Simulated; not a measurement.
# Timings for C3H2P: HF and r²SCAN

C3H2P (SMILES c1c2[cH-]p1-2) has 6 atoms, and is taken here with a charge of −1 and with spin multiplicity 1. A run at the r²SCAN-D4/def2-SVPD level (100 basis functions) took 3.3 s, on 1 thread of an Intel Xeon at 2.5 GHz (Skylake/Cascade Lake).

Neighbour distances: C–P 1.80 to 2.00 Å, C–C 1.40 Å, C–H 1.09 Å. Single points, computed with an electronic-structure code. Each run used 1 thread of an Intel Xeon at 2.5 GHz (Skylake/Cascade Lake).

| Method | Basis | Energy (hartree) | Wall time | Notes |
| --- | --- | --- | --- | --- |
| r²SCAN-D4 | def2-SVPD (100 functions) | −456.44240 | 3.3 s | no search from other starts |
| HF | STO-3G (26 functions) | −449.86843 | 0.37 s |  |

No cost ratio is given, since the runs differ in settings.

The r²SCAN-D4/def2-SVPD run was launched with `dft run input.yaml --threads 1 --pin off --max-ram 2610MiB --events-out events.jsonl --progress --plain --runs-dir runs`.

Times are wall-clock times, each measured once on a shared host, where other jobs can slow it. The times of the program are those of a development build of December 2026. Unless noted, its times include a search for a lower state from other starts. Results belong to these settings; their convergence is not shown here.
